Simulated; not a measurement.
# Timings for CHGeO: PBE, CCSDT(Q) and more

CHGeO has 4 atoms, and is taken here with a charge of +1 and with spin multiplicity 5, which need not be its ground state. A run at the CCSDT(Q)/cc-pVTZ level (117 basis functions) finished in 85 s, on one NVIDIA H100 GPU and 2 threads of an AMD EPYC 7R13 (Zen 3). Every run below took under five minutes.

Neighbour distances: Ge–O 1.79 Å, Ge–C 1.97 Å, O–H 0.96 Å. Single points, run with an electronic-structure code. Settings: cc-pVTZ (117 functions); unrestricted.

| Method | Energy (hartree) | Correlation energy (hartree) | Wall time | Hardware | Notes |
| --- | --- | --- | --- | --- | --- |
| PBE | −2190.01392 | – | 2.4 s | 1 × NVIDIA H100 + 2 threads, AMD EPYC 7R13 (Zen 3) |  |
| r²SCAN | −2190.39664 | – | 2.9 s | 1 × NVIDIA H100 + 2 threads, AMD EPYC 7R13 (Zen 3) |  |
| HF | −2188.30286 | – | 4.4 s | 1 thread, AMD EPYC 7R13 (Zen 3) |  |
| B3LYP | −2190.49428 | – | 4.0 s | 1 × NVIDIA H100 + 2 threads, AMD EPYC 7R13 (Zen 3) |  |
| PBE0 | −2190.06394 | – | 4.1 s | 1 × NVIDIA H100 + 2 threads, AMD EPYC 7R13 (Zen 3) |  |
| ωB97M-V | −2190.29941 | – | 7.5 s | 1 × NVIDIA H100 + 2 threads, AMD EPYC 7R13 (Zen 3) |  |
| PBE-QIDH | −2189.66357 | – | 6.5 s | 1 × NVIDIA H100 + 2 threads, AMD EPYC 7R13 (Zen 3) | 16 frozen orbitals |
| RPA@PBE | −2188.91271 | −0.66892 | 6.5 s | 1 × NVIDIA H100 + 2 threads, AMD EPYC 7R13 (Zen 3) | 16 frozen orbitals |
| CCSD(T) | −2188.71819 | −0.41530 | 17 s | 1 × NVIDIA H100 + 2 threads, AMD EPYC 7R13 (Zen 3) | 16 frozen orbitals |
| CCSDT(Q) | −2188.72128 | −0.41838 | 85 s | 1 × NVIDIA H100 + 2 threads, AMD EPYC 7R13 (Zen 3) | 16 frozen orbitals |

No ratio to PBE is drawn for the higher levels, because of searches for a lower state. CCSDT(Q) lies 3.09 millihartree below CCSD(T).

The CCSDT(Q) run was launched with `dft run in.yaml --threads 2 --pin off --events-out ev --progress --plain --max-ram 15360MiB --backend cuda --devices 0, --max-vram 18GiB`.

Times are wall-clock times, each measured once on a host shared with other jobs, which makes it rough. Other jobs may have used the GPU too. The times of the program are those of a development build of December 2026. Unless noted, its times include a search for a lower state from other starts. The results hold for the settings shown, and need not be converged.
